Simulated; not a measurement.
Timings for HfOCl: PBE, CCSDT(Q) and more

HfOCl has 3 atoms, and is taken here with a charge of +1 and with spin multiplicity 5, which need not be its ground state. A run at the CCSDT(Q)/def2-SVP level (64 basis functions) took 43 s, on one NVIDIA H100 GPU and 2 threads of an AMD EPYC 7R13 (Zen 3).

Neighbour distances: Hf–Cl 2.35 Å, Hf–O 2.70 Å. Single points, run with an electronic-structure code. Settings: def2-SVP (64 functions); unrestricted; core potential.

Method     Energy (hartree)  Correlation energy (hartree)  Wall time  Hardware                                            Notes
PBE        −582.53861        –                             20 s       1 thread, AMD EPYC 7R13 (Zen 3)
r²SCAN     −582.75077        –                             56 s       1 thread, AMD EPYC 7R13 (Zen 3)                     also forces
HF         −581.33442        –                             4.2 s      1 thread, AMD EPYC 7R13 (Zen 3)
B3LYP      −582.82063        –                             17 s       1 thread, AMD EPYC 7R13 (Zen 3)
CAM-B3LYP  −582.73077        –                             14 s       1 thread, AMD EPYC 7R13 (Zen 3)
ωB97M-V    −582.66808        –                             36 s       1 thread, AMD EPYC 7R13 (Zen 3)                     also forces
B2PLYP     −582.41732        –                             17 s       1 thread, AMD EPYC 7R13 (Zen 3)                     10 frozen orbitals
RPA@PBE    −581.79705        −0.52242                      25 s       1 thread, AMD EPYC 7R13 (Zen 3)                     10 frozen orbitals
CCSD(T)    −581.63914        −0.30471                      62 s       1 thread, AMD EPYC 7R13 (Zen 3)                     10 frozen orbitals; also forces
CCSDT(Q)   −581.64059        −0.30617                      43 s       1 × NVIDIA H100 + 2 threads, AMD EPYC 7R13 (Zen 3)  10 frozen orbitals

No ratio to PBE is drawn for the higher levels, because of different hardware or settings or searches for a lower state. CCSDT(Q) lies 1.45 millihartree below CCSD(T).

The CCSDT(Q) run was launched with:
    dft run in.yaml --threads 2 --pin off --events-out ev --progress --plain --max-ram 24576MiB --backend cuda --devices 0, --max-vram 18GiB

Each time is the wall time of a single run on a shared host, where other jobs can slow it. Other jobs may have used the GPU too. The program was a development build of December 2026, and later builds may differ in speed. Unless noted, its times include a search for a lower state from other starts. Results belong to these settings; their convergence is not shown here.
